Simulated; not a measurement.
# Timings for Li17Nb15O48: PBE, HSE06 and more

The system is a supercell of composition Li17Nb15O48. A run at the HSE06 level (80 atoms, 1×1×1 k mesh) needed 9.4 s, on one NVIDIA H100 GPU and 4 threads of an AMD EPYC 7R13 (Zen 3), building on an earlier run. Every run below took under ten seconds.

Cell: 80 atoms, edges of 11.101 Å, angles of 55.7°, 10.90 Å³ per atom. Single points with forces, computed with an electronic-structure code. Settings: a 1×1×1 k mesh; no spin polarisation. Each run used one NVIDIA H100 GPU and 4 threads of an AMD EPYC 7R13 (Zen 3).
- PBE (plane waves to 420 eV with PAW (an earlier set); started from an earlier run): 2.8 s; gap 2.98 eV, largest force 0.021 eV/Å
- r²SCAN (plane waves to 500 eV with PAW (an earlier set)): 2.1 s; gap 3.42 eV, largest force 0.338 eV/Å
- HSE06 (plane waves to 420 eV with PAW (an earlier set); started from an earlier run; also populations and analysis of states): 9.4 s; gap 4.64 eV, largest force 0.947 eV/Å

No ratio to PBE is drawn for r²SCAN or HSE06, since the runs differ in settings. From PBE to HSE06 the gap goes from 2.98 to 4.64 eV.

Times are wall-clock times, each measured once on a host shared with other jobs, which makes it rough. Other jobs may have used the GPU too. The times of the program are those of a development build of December 2026. Gaps lie between the cell's highest filled and lowest empty level on the k mesh. The 1×1×1 mesh is coarse, and a denser one would cost more. Results belong to these settings; their convergence is not shown here.
